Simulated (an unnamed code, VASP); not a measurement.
# SnH2 at 3 levels of theory: results, times and hardware

The system is a crystal of composition SnH2. A run at the HSE06 level (6 atoms, 2×2×4 k mesh) finished in 4.5 min in VASP, with 1 MPI rank on an AMD EPYC (Zen 5).

Cell: 6 atoms, space group P4_2/mnm, edges of 4.797, 4.797 and 3.622 Å, angles of 90°, 13.89 Å³ per atom. Single points with forces and stress, computed with VASP 6.6.1. Settings: no spin polarisation. Each one ran with 1 MPI rank on an AMD EPYC (Zen 5).

| Method | Basis | k mesh | Gap (eV) | Pressure (GPa) | Largest force (eV/Å) | Wall time |
| --- | --- | --- | --- | --- | --- | --- |
| r²SCAN | PAW (H, Sn_d), 550 eV | 4×4×6 | none | −0.3 | 0.051 | 2.4 min |
| HSE06 | PAW (H, Sn_d), 400 eV | 2×2×4 | none | −0.7 | 0.128 | 4.5 min |

No cost ratio is given, since the runs differ in settings. The times of r²SCAN and HSE06 include a first step with PBE, which took 36 s and 7.9 s.

Starting cell: 6 atoms, space group P4_2/mnm, edges of 4.639, 4.639 and 3.691 Å, angles of 90°, 13.24 Å³ per atom. Relaxation of cell and atoms, run with the unnamed code. Further output: fields on a grid. Settings: plane waves to 500 eV with PAW; a 6×6×6 k mesh; no spin polarisation; r²SCAN+rVV10. Result: relaxed volume 13.66 Å³/atom, no gap.

Each step of the HSE06 run was launched with `mpirun -np 1 vasp_std > vasp.out`.

Each time is the wall time of a single run on a host shared with other jobs, which makes it rough. The 2×2×4 mesh is coarse, and a denser one would cost more. The results hold for the settings shown, and need not be converged.
